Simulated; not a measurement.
# How long does r²SCAN take for Ti34InO72?

The system is a supercell of composition Ti34InO72 with a charge of −4 per cell. A run at the r²SCAN level (107 atoms, 1×1×1 k mesh) needed 5.6 s, on one NVIDIA H100 GPU and 4 threads of an AMD EPYC 7R13 (Zen 3).

Cell: 107 atoms, edges of 11.396, 11.396 and 11.091 Å, angles of 110°, 110° and 90°, 11.78 Å³ per atom. Single points with forces, computed with an electronic-structure code. Settings: spin-polarised; total moment held. Hardware for each run: one NVIDIA H100 GPU and 4 threads of an AMD EPYC 7R13 (Zen 3).
- PBE (plane waves to 420 eV with PAW (an earlier set); 1×1×1 shifted mesh): 5.0 s; gap 0.36 eV, largest force 0.147 eV/Å, net moment 1.00 μB
- r²SCAN (plane waves to 500 eV with PAW (an earlier set); 1×1×1 mesh): 5.6 s; gap 0.89 eV, largest force 0.632 eV/Å, net moment 1.00 μB

No cost ratio is given, since the runs differ in settings.

Each time is the wall time of a single run on a host shared with other jobs, which makes it rough. Other jobs may have used the GPU too. The times of the program are those of a development build of December 2026. With spin, its times can include a search for a lower state. Gaps lie between the cell's highest filled and lowest empty level on the k mesh. Some runs may not have reached the lowest state. The results hold for the settings shown, and need not be converged.
